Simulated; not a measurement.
# Timings for W17BiS35: PBE, HSE06 and more

The system is a supercell of composition W17BiS35. A run at the HSE06 level (53 atoms, 1×1×1 shifted k mesh) finished in 77 s, on one NVIDIA H100 GPU and 2 threads of an AMD EPYC 7R13 (Zen 3), building on an earlier run.

Cell: 53 atoms, edges of 9.381, 9.381 and 12.165 Å, angles of 90°, 90° and 120°, 17.49 Å³ per atom. Single points with forces, computed with an electronic-structure code. Settings: a 1×1×1 shifted k mesh; spin-polarised; total moment held. Each one ran with one NVIDIA H100 GPU and 2 threads of an AMD EPYC 7R13 (Zen 3).

| Method | Basis | Gap (eV) | Largest force (eV/Å) | Net moment (μB) | Wall time | Notes |
| --- | --- | --- | --- | --- | --- | --- |
| PBE | PAW (an earlier set), 550 eV | 0.16 | 0.023 | 1.00 | 3.2 s |  |
| r²SCAN | PAW (an earlier set), 500 eV | 0.28 | 0.333 | 1.00 | 14 s |  |
| HSE06 | PAW (an earlier set), 420 eV | – | 0.582 | – | 77 s | started from an earlier run; also populations, field gradients and analysis of states |

No ratio to PBE is drawn for r²SCAN or HSE06, since the runs differ in settings. At one k point in this cell, the results of HSE06 may be off.

Each time is the wall time of a single run on a shared host, where other jobs can slow it. Other jobs may have used the GPU too. The times of the program are those of a development build of December 2026. With spin, its times can include a search for a lower state. Gaps lie between the cell's highest filled and lowest empty level on the k mesh. The 1×1×1 mesh is coarse, and a denser one would cost more. The results hold for the settings shown, and need not be converged.
